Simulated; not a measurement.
# What r²SCAN and CCSD(T) cost for CH6GeSi

CH6GeSi (SMILES C[SiH+][GeH2]) has 9 atoms, and is taken here with a charge of +1 and with spin multiplicity 2. A run at the CCSD(T)/def2-SVP level (94 basis functions) needed 8.1 s, on 2 threads of an Intel Xeon 6975P-C (Granite Rapids). Every run below took under ten seconds.

Neighbour distances include: Ge–Si 2.29 Å, Si–C 1.85 Å, Ge–H 1.53 Å, Si–H 1.48 Å. Single points, run with an electronic-structure code. Settings: unrestricted. Hardware for each run: 2 threads of an Intel Xeon 6975P-C (Granite Rapids).
- PBE0 (def2-TZVPD, 188 functions; also forces): 4.8 s; energy −2407.48338 hartree
- MP2 (def2-TZVPP, 205 functions; 15 frozen orbitals): 5.1 s; energy −2405.91606 hartree, correlation energy −0.51251 hartree
- CCSD(T) (def2-SVP, 94 functions; 15 frozen orbitals): 8.1 s; energy −2405.48393 hartree, correlation energy −0.49346 hartree

No ratio to PBE0/def2-TZVPD is drawn for MP2/def2-TZVPP or CCSD(T)/def2-SVP, since the runs differ in settings.

Another geometry was used too. Neighbour distances include: Ge–Si 2.38 Å, Si–C 1.89 Å, Ge–H 1.53 Å, Si–H 1.47 Å. Single point, computed with an electronic-structure code. Settings: def2-SVP (94 functions); unrestricted; no search from other starts. r²SCAN-D4 took 1.4 s on 2 threads of an Intel Xeon 6975P-C (Granite Rapids). Result: energy −2407.43929 hartree.

The CCSD(T)/def2-SVP run was launched with `dft run input.yaml --threads 2 --pin off --max-ram 4350MiB --events-out events.jsonl --progress --plain --runs-dir runs`.

Each time is the wall time of a single run on a shared host, where other jobs can slow it. The program was a development build of December 2026, and later builds may differ in speed. Unless noted, its times include a search for a lower state from other starts. Results belong to these settings; their convergence is not shown here.
